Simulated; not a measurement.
# The cost of calculations on In4Sb4H14

In4Sb4H14 has 22 atoms, and is taken here as neutral and with spin multiplicity 3, which need not be its ground state. A run at the PBE0-D4/def2-TZVP level (484 basis functions) took 15 s, on one NVIDIA H100 GPU and 2 threads of an AMD EPYC 7R13 (Zen 3).

Neighbour distances: In–Sb 2.85 to 2.96 Å, Sb–H 1.70 to 1.71 Å, In–H 1.72 to 1.73 Å. Single points, computed with an electronic-structure code. Settings: def2-TZVP (484 functions); unrestricted; no search from other starts; density fitting; core potential. Hardware for each run: one NVIDIA H100 GPU and 2 threads of an AMD EPYC 7R13 (Zen 3).
- PBE-D4 (started from an earlier run): 13 s; energy −1729.88346 hartree
- PBE0-D4: 15 s; energy −1729.92743 hartree

No cost ratio is given, since the runs differ in settings.

The PBE0-D4 run was launched with `dft run in.yaml --threads 2 --pin off --events-out ev --progress --plain --max-ram 32768MiB --backend cuda --devices 0, --max-vram 18GiB`.

Times are wall-clock times, each measured once on a host shared with other jobs, which makes it rough. Other jobs may have used the GPU too. The times of the program are those of a development build of December 2026. The results hold for the settings shown, and need not be converged.
